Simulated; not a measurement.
# How long does PBE0 take for Nb3In?

The system is a crystal of composition Nb3In. A run at the PBE0 level (8 atoms, 2×2×2 k mesh) took 67 s, on 2 threads of an Intel Xeon Platinum 8259CL (Cascade Lake). Every run below took under five minutes.

Starting cell: 8 atoms, space group Pm-3n, edges of 5.303 Å, angles of 90°, 18.64 Å³ per atom. Relaxations of cell and atoms, computed with an electronic-structure code. Settings: no spin polarisation.
- PBE (plane waves to 420 eV with PAW; 8×8×8 mesh): 1.7 min on 1 thread of an Arm Neoverse V1; relaxed volume 18.87 Å³/atom, no gap
- PBEsol (plane waves to 420 eV with PAW; 10×10×10 mesh; also fields on a grid): 4.7 min on 2 threads of an Intel Xeon at 2.5 GHz (Skylake/Cascade Lake); relaxed volume 18.20 Å³/atom, no gap
- r²SCAN (plane waves to 500 eV with PAW; 8×8×8 mesh): 89 s on 1 thread of a virtual AMD Turin (Zen 5); relaxed volume 18.68 Å³/atom, no gap

No ratio to PBE is drawn for r²SCAN, since the runs differ in hardware and settings.

Another cell: 8 atoms, space group Pm-3n, edges of 5.250 Å, angles of 90°, 18.08 Å³ per atom. Single point with forces, stress, DOS, Bader charges, populations and fields on a grid, computed with an electronic-structure code. Settings: plane waves to 420 eV with PAW; a 2×2×2 k mesh; no spin polarisation. PBE0 took 67 s on 2 threads of an Intel Xeon Platinum 8259CL (Cascade Lake). Result: no gap, pressure 3.5 GPa.

The PBE0 run was launched with `dft run input.yaml --threads 2 --pin off --max-ram 5120MiB --backend cpu --events-out ev --progress --plain --runs-dir out`.

Times are wall-clock times, each measured once on a host shared with other jobs, which makes it rough. The times of the program are those of a development build of December 2026. The 2×2×2 mesh is coarse, and a denser one would cost more. Results belong to these settings; their convergence is not shown here.
